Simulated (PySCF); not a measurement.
# What BP86 and TPSSh cost for Lr2N2

Lr2N2 has 4 atoms, and is taken here as neutral and with spin multiplicity 1. A run at the TPSSh level (202 basis functions) finished in 16 s in PySCF, on 4 threads of an AMD EPYC 9R45 (Zen 5), building on an earlier run.

Neighbour distances: Lr–Lr 2.94 Å, Lr–N 2.01 Å. Single points with forces, run with PySCF 2.14.0. Settings: Lr Stuttgart RSC 1997 with ECP60, N def2-SVP (202 functions); density fitting; started from an earlier run. Each run used 4 threads of an AMD EPYC 9R45 (Zen 5).
- BP86: 19 s; energy −2128.29106 hartree, HOMO–LUMO gap 0.81 eV
- revPBE: 19 s; energy −2127.83589 hartree, HOMO–LUMO gap 0.79 eV
- M06-L: 22 s; energy −2125.79634 hartree, HOMO–LUMO gap 1.52 eV
- TPSSh: 16 s; energy −2126.60010 hartree, HOMO–LUMO gap 1.55 eV

No ratio to BP86 is drawn for M06-L or TPSSh, because of a start from an earlier run.

The TPSSh run was launched with `OMP_NUM_THREADS=4 python run.py`.

Times are wall-clock times, each measured once on a shared host, where other jobs can slow it. Results belong to these settings; their convergence is not shown here.
